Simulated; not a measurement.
# W3O9: results and run times by method

W3O9 has 12 atoms, and is taken here as neutral and with spin multiplicity 3, which need not be its ground state. A run at the PBE0-D4/def2-SVP level (222 basis functions) needed 38 s, on 4 threads of an Intel Xeon at 2.5 GHz.

Neighbour distances: W–W 2.79 to 3.15 Å, W–O 1.73 to 1.98 Å, O–O 1.46 Å. Single points, computed with an electronic-structure code. Settings: def2-SVP (222 functions); unrestricted; no search from other starts; core potential. Hardware for each run: 4 threads of an Intel Xeon at 2.5 GHz.
- PBE-D4 (started from an earlier run): 30 s; energy −877.62166 hartree
- r²SCAN-D4 (started from an earlier run): 59 s; energy −877.88796 hartree
- PBE0-D4: 38 s; energy −877.29642 hartree

No ratio to PBE-D4 is drawn for r²SCAN-D4 or PBE0-D4, because of different settings or a start from an earlier run.

The PBE0-D4 run was launched with `dft run in.yaml --threads 4 --pin off --events-out ev --progress --plain --max-ram 6963MiB`.

Each time is the wall time of a single run on a shared host, where other jobs can slow it. The program was a development build of December 2026, and later builds may differ in speed. Results belong to these settings; their convergence is not shown here.
